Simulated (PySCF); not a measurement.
# Timings for C5HF3O3: BLYP, PBE0 and more

C5HF3O3 (SMILES O=c1c(F)c(OC(F)F)c1=O) has 12 atoms, and is taken here as neutral and with spin multiplicity 1. An NMR calculation at the PBE0/pcSseg-1 level (192 basis functions) needed 28 s in PySCF, on 1 thread of an Intel Xeon at 2.6 GHz. Every run below took under a minute.

Neighbour distances: C–F 1.31 to 1.34 Å, C–O 1.19 to 1.38 Å, C–C 1.37 to 1.55 Å, C–H 1.10 Å. NMR calculations, run with PySCF 2.14.0 (with in-house routines). Settings: density fitting. Each one ran with 1 thread of an Intel Xeon at 2.6 GHz.
- BLYP (def2-SVP, 159 functions; continuum solvent, cyclohexane; also field gradients and a triplet excitation): 22 s; mean C shielding 17.0 ppm, mean H shielding 24.18 ppm, HOMO–LUMO gap 2.92 eV
- HSE06 (pcseg-1, 159 functions): 41 s; mean C shielding 15.2 ppm, mean H shielding 24.15 ppm, HOMO–LUMO gap 4.63 eV
- PBE0 (pcSseg-1, 192 functions; also field gradients): 28 s; mean C shielding 7.4 ppm, mean H shielding 23.95 ppm, HOMO–LUMO gap 5.40 eV

No ratio to BLYP/def2-SVP is drawn for HSE06/pcseg-1 or PBE0/pcSseg-1, since the runs differ in settings.

Each time is the wall time of a single run on a host shared with other jobs, which makes it rough. Results belong to these settings; their convergence is not shown here.
